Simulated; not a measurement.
# The cost of calculations on C3H8AlN

C3H8AlN (SMILES C[CH2][AlH][CH]=N) has 13 atoms, and is taken here as neutral and with spin multiplicity 1. A run at the CCSD(T)/def2-TZVPP level (278 basis functions) finished in 47 s, on 4 threads of an AMD EPYC 9R45 (Zen 5). Every run below took under a minute.

Neighbour distances include: Al–C 1.96 to 1.99 Å, C–N 1.28 Å, C–C 1.54 Å, Al–H 1.59 Å. Single points, computed with an electronic-structure code. Each one ran with 4 threads of an AMD EPYC 9R45 (Zen 5).

| Method | Basis | Energy (hartree) | Correlation energy (hartree) | HOMO–LUMO gap (eV) | Dipole (D) | Wall time | Notes |
| --- | --- | --- | --- | --- | --- | --- | --- |
| BLYP-D4 | def2-TZVPP (278 functions) | −416.28988 | – | 2.53 | – | 0.90 s |  |
| revPBE-D4 | def2-TZVPP (278 functions) | −416.27025 | – | 2.56 | – | 0.85 s |  |
| B97M-V | def2-TZVPP (278 functions) | −416.28626 | – | 3.03 | – | 3.0 s |  |
| r²SCAN-D4 | def2-TZVPP (278 functions) | −416.21368 | – | 2.94 | 2.02 | 1.6 s | also forces |
| HSE06-D4 | def2-TZVPP (278 functions) | −416.00870 | – | 3.94 | – | 1.3 s |  |
| PBE0-D4 | def2-TZVPP (278 functions) | −416.02560 | – | 4.72 | – | 1.1 s |  |
| r²SCANh-D4 | def2-TZVPP (278 functions) | −416.20379 | – | 3.77 | – | 1.7 s |  |
| B2PLYP | def2-TZVPP (278 functions) | −416.07460 | – | – | – | 2.2 s | 9 frozen orbitals |
| MP2 | def2-QZVPP (538 functions) | −415.52459 | −0.84590 | – | – | 11 s | 9 frozen orbitals |
| RPA@PBE | def2-TZVPP (278 functions) | −415.95651 | −1.34525 | – | – | 2.0 s | 9 frozen orbitals |
| CCSD(T) | def2-TZVPP (278 functions) | −415.54183 | −0.87838 | – | – | 47 s | 9 frozen orbitals |

At the same numerical settings on the same kind of machine, B2PLYP/def2-TZVPP took about 0.75 times as long as B97M-V/def2-TZVPP, RPA@PBE/def2-TZVPP about 0.69 times and CCSD(T)/def2-TZVPP about 16 times. A ratio under one can come from fewer iterations or a quieter host. No ratio to B97M-V/def2-TZVPP is drawn for MP2/def2-QZVPP, since the runs differ in settings.

The CCSD(T)/def2-TZVPP run was launched with `dft run in.yaml --threads 4 --pin off --events-out ev --progress --plain --max-ram 10444MiB`.

Each time is the wall time of a single run on a host shared with other jobs, which makes it rough. The program was a development build of December 2026, and later builds may differ in speed. Unless noted, its times include a search for a lower state from other starts. Results belong to these settings; their convergence is not shown here.
